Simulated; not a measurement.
What PBE and RPA@PBE cost for C6H15InO

C6H15InO has 23 atoms, and is taken here as neutral and with spin multiplicity 1. A run at the RPA@PBE/def2-TZVP level (357 basis functions) needed 24 s, on 4 threads of an Arm Neoverse V1, building on an earlier run. Every run below took under a minute.

Neighbour distances include: In–O 2.41 Å, In–C 2.18 to 2.20 Å, C–O 1.23 Å, C–C 1.50 Å. Single points, computed with an electronic-structure code. Settings: no search from other starts. Each run used 4 threads of an Arm Neoverse V1.

Method      Basis                      Energy (hartree)  Correlation energy (hartree)  HOMO–LUMO gap (eV)  Dipole (D)  Wall time  Notes
PBE-D4      def2-TZVP (357 functions)  −502.73850        –                             2.68                4.95        7.5 s      core potential; started from an earlier run; also forces
r²SCAN-D4   def2-TZVP (357 functions)  −503.03089        –                             3.11                –           12 s       core potential; started from an earlier run
HF          STO-3G (77 functions)      −5989.92872       –                             13.14               –           0.80 s
PBE0-D4     def2-TZVP (357 functions)  −502.77663        –                             4.93                –           18 s       core potential; started from an earlier run
r²SCANh-D4  def2-TZVP (357 functions)  −503.00321        –                             3.94                –           17 s       core potential; started from an earlier run
ωB97M-V     def2-TZVP (357 functions)  −502.92217        –                             9.37                –           29 s       core potential; started from an earlier run
MP2         def2-TZVP (357 functions)  −501.67257        −1.55122                      –                   –           15 s       11 frozen orbitals; core potential; started from an earlier run
RPA@PBE     def2-TZVP (357 functions)  −502.52463        −2.49762                      –                   –           24 s       11 frozen orbitals; core potential; started from an earlier run

No ratio to PBE-D4/def2-TZVP is drawn for the higher levels, since the runs differ in settings.

The RPA@PBE/def2-TZVP run was launched with:
    dft run in.yaml --threads 4 --pin off --events-out ev --progress --plain --max-ram 4787MiB

Times are wall-clock times, each measured once on a shared host, where other jobs can slow it. The program was a development build of December 2026, and later builds may differ in speed. The results hold for the settings shown, and need not be converged.
